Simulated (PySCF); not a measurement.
# The cost of calculations on C3H8BN

C3H8BN (SMILES C=NB(C)C) has 13 atoms, and is taken here as neutral and with spin multiplicity 1. An NMR calculation at the PBE0/pcSseg-1 level (125 basis functions) took 33 s in PySCF, on 1 thread of an Intel Xeon at 2.5 GHz. Every run below took under a minute.

Neighbour distances: C–N 1.24 Å, B–N 1.37 Å, B–C 1.59 Å, C–H 1.10 to 1.11 Å. TDDFT calculation with polarisability, computed with PySCF 2.14.0 (with in-house routines). Settings: def2-SVPD (164 functions); density fitting; continuum solvent, dichloromethane. CAM-B3LYP (6 singlets) took 56 s on 1 thread of an Intel Xeon at 2.5 GHz. Result: lowest singlet excitation 4.60 eV, HOMO–LUMO gap 9.32 eV.

A busy host probably lengthened the run of CAM-B3LYP.

The geometry is the same as above. NMR calculation, computed with PySCF 2.14.0 (with in-house routines). Settings: pcSseg-1 (125 functions); density fitting; continuum solvent, dichloromethane. PBE0 took 33 s on 1 thread of an Intel Xeon at 2.5 GHz. Result: mean C shielding 134.8 ppm, mean H shielding 29.04 ppm, HOMO–LUMO gap 6.83 eV.

A busy host probably lengthened the run of PBE0.

Times are wall-clock times, each measured once on a shared host, where other jobs can slow it. The results hold for the settings shown, and need not be converged.
